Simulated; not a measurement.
# Si2NH3BrF at 2 levels of theory: results, times and hardware

Si2NH3BrF (SMILES F[SiH](Br)N[SiH]) has 8 atoms, and is taken here as neutral and with spin multiplicity 1. A run at the r²SCAN-D4/def2-SVP level (111 basis functions) needed 4.2 s, on 2 threads of an Arm Neoverse N1. Every run below took under ten seconds.

Neighbour distances include: Si–Br 2.20 Å, Si–F 1.60 Å, Si–N 1.71 to 1.75 Å, Si–H 1.44 to 1.49 Å. Single points, run with an electronic-structure code. Hardware for each run: 2 threads of an Arm Neoverse N1.

| Method | Basis | Energy (hartree) | Wall time | Notes |
| --- | --- | --- | --- | --- |
| r²SCAN-D4 | def2-SVP (111 functions) | −3308.90505 | 4.2 s | no search from other starts |
| HF | STO-3G (49 functions) | −3269.46837 | 0.44 s |  |

No cost ratio is given, since the runs differ in settings.

The r²SCAN-D4/def2-SVP run was launched with `dft run input.yaml --threads 2 --pin off --max-ram 4350MiB --events-out events.jsonl --progress --plain --runs-dir runs`.

Times are wall-clock times, each measured once on a shared host, where other jobs can slow it. The program was a development build of December 2026, and later builds may differ in speed. Unless noted, its times include a search for a lower state from other starts. The results hold for the settings shown, and need not be converged.
